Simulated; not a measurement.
# Timings for ThOs2Ge2: PBE, HSE06 and more

The system is a crystal of composition ThOs2Ge2. A run at the HSE06 level (5 atoms, 8×8×8 k mesh) took 5.4 min, on 4 threads of an Arm Neoverse V1.

Cell: 5 atoms, space group I4/mmm, edges of 5.865 Å, angles of 136.9°, 136.9° and 62.7°, 18.64 Å³ per atom. Single points with forces, stress, populations and fields on a grid, run with an electronic-structure code. Settings: no spin polarisation. Hardware for each run: 4 threads of an Arm Neoverse V1.

| Method | Basis | k mesh | Gap (eV) | Pressure (GPa) | Largest force (eV/Å) | Wall time | Notes |
| --- | --- | --- | --- | --- | --- | --- | --- |
| PBE | PAW, 420 eV | 10×10×10 | none | 0.0 | 0.000 | 49 s | also bands on a path, DOS and Bader charges |
| r²SCAN | PAW, 500 eV | 10×10×10 | none | −3.0 | 0.362 | 21 s |  |
| HSE06 | PAW, 420 eV | 8×8×8 | none | −5.0 | 0.552 | 5.4 min |  |

No ratio to PBE is drawn for r²SCAN or HSE06, since the runs differ in settings.

The HSE06 run was launched with `dft run input.yaml --threads 4 --pin off --max-ram 8192MiB --backend cpu --events-out ev --progress --plain --runs-dir out`.

Each time is the wall time of a single run on a shared host, where other jobs can slow it. The program was a development build of December 2026, and later builds may differ in speed. Results belong to these settings; their convergence is not shown here.
